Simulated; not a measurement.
# C5H6FNO at 3 levels of theory: results, times and hardware

C5H6FNO (SMILES C#CC(F)C(O)=NC) has 14 atoms, and is taken here as neutral and with spin multiplicity 1. A run at the CCSD(T)/def2-SVP level (142 basis functions) took 68 s, on 2 threads of an Arm Neoverse V1. Every run below took under five minutes.

Neighbour distances include: C–F 1.39 Å, C–O 1.35 Å, C–N 1.26 to 1.44 Å, C–C 1.21 to 1.53 Å. Single points, computed with an electronic-structure code. Each one ran with 2 threads of an Arm Neoverse V1.

| Method | Basis | Energy (hartree) | Correlation energy (hartree) | Wall time | Notes |
| --- | --- | --- | --- | --- | --- |
| MP2 | def2-TZVPP (332 functions) | −423.13670 | −1.47967 | 18 s | 8 frozen orbitals |
| CCSD(T) | def2-SVP (142 functions) | −422.43584 | −1.27446 | 68 s | 8 frozen orbitals |

No cost ratio is given, since the runs differ in settings.

Another geometry was used too. Neighbour distances include: C–F 1.37 Å, C–O 1.36 Å, C–N 1.25 to 1.44 Å, C–C 1.20 to 1.52 Å. Single point, computed with an electronic-structure code. Settings: def2-SVP (142 functions); no search from other starts. r²SCAN-D4 took 2.8 s on 2 threads of an Arm Neoverse V1. Result: energy −423.30965 hartree, HOMO–LUMO gap 5.22 eV.

The CCSD(T)/def2-SVP run was launched with `dft run input.yaml --threads 2 --pin off --max-ram 5220MiB --events-out events.jsonl --progress --plain --runs-dir runs`.

Times are wall-clock times, each measured once on a host shared with other jobs, which makes it rough. The program was a development build of December 2026, and later builds may differ in speed. Unless noted, its times include a search for a lower state from other starts. Results belong to these settings; their convergence is not shown here.
